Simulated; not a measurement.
# What LDA and CCSD(T) cost for C2H7FInN

C2H7FInN (SMILES C[N](C)[InH][F]) has 12 atoms, and is taken here as neutral and with spin multiplicity 1. A run at the CCSD(T)/def2-TZVPP level (272 basis functions) needed 2.5 min, on 4 threads of an Intel Xeon Platinum 8488C (Sapphire Rapids). Every run below took under five minutes.

Neighbour distances include: In–F 1.96 Å, In–N 1.99 Å, C–N 1.44 Å, In–H 1.69 Å. Single points, computed with an electronic-structure code. Settings: core potential. Each run used 4 threads of an Intel Xeon Platinum 8488C (Sapphire Rapids).

| Method | Basis | Energy (hartree) | Correlation energy (hartree) | HOMO–LUMO gap (eV) | Dipole (D) | Wall time | Notes |
| --- | --- | --- | --- | --- | --- | --- | --- |
| LDA | def2-TZVPP (272 functions) | −423.10154 | – | 3.29 | – | 0.95 s |  |
| revPBE-D4 | def2-TZVPP (272 functions) | −425.26370 | – | 3.39 | – | 1.4 s |  |
| B97M-V | def2-TZVPP (272 functions) | −425.22423 | – | 3.63 | – | 4.5 s |  |
| r²SCAN-D4 | def2-TZVPP (272 functions) | −425.21602 | – | 3.82 | 3.07 | 2.6 s | also forces |
| HSE06-D4 | def2-TZVPP (272 functions) | −424.99759 | – | 4.47 | – | 2.3 s |  |
| PBE0-D4 | def2-TZVPP (272 functions) | −425.01148 | – | 5.22 | – | 2.0 s |  |
| ωB97X-V | def2-TZVPP (272 functions) | −425.17221 | – | 9.23 | – | 4.6 s |  |
| B2PLYP | def2-TZVPP (272 functions) | −424.87818 | – | – | – | 4.3 s | 8 frozen orbitals |
| MP2 | def2-QZVPP (520 functions) | −424.38740 | −1.36181 | – | – | 16 s | 8 frozen orbitals |
| RPA@PBE | def2-TZVPP (272 functions) | −424.66924 | −1.73072 | – | – | 4.7 s | 8 frozen orbitals |
| CCSD(T) | def2-TZVPP (272 functions) | −424.18750 | −1.17537 | – | – | 2.5 min | 8 frozen orbitals |

On like hardware and at like settings, B2PLYP/def2-TZVPP took about 3.2 times as long as revPBE-D4/def2-TZVPP, RPA@PBE/def2-TZVPP about 3.5 times and CCSD(T)/def2-TZVPP about 110 times. No ratio to revPBE-D4/def2-TZVPP is drawn for r²SCAN-D4/def2-TZVPP or MP2/def2-QZVPP, since the runs differ in settings.

The CCSD(T)/def2-TZVPP run was launched with `dft run in.yaml --threads 4 --pin off --events-out ev --progress --plain --max-ram 10444MiB`.

Each time is the wall time of a single run on a shared host, where other jobs can slow it. The program was a development build of December 2026, and later builds may differ in speed. Unless noted, its times include a search for a lower state from other starts. Results belong to these settings; their convergence is not shown here.
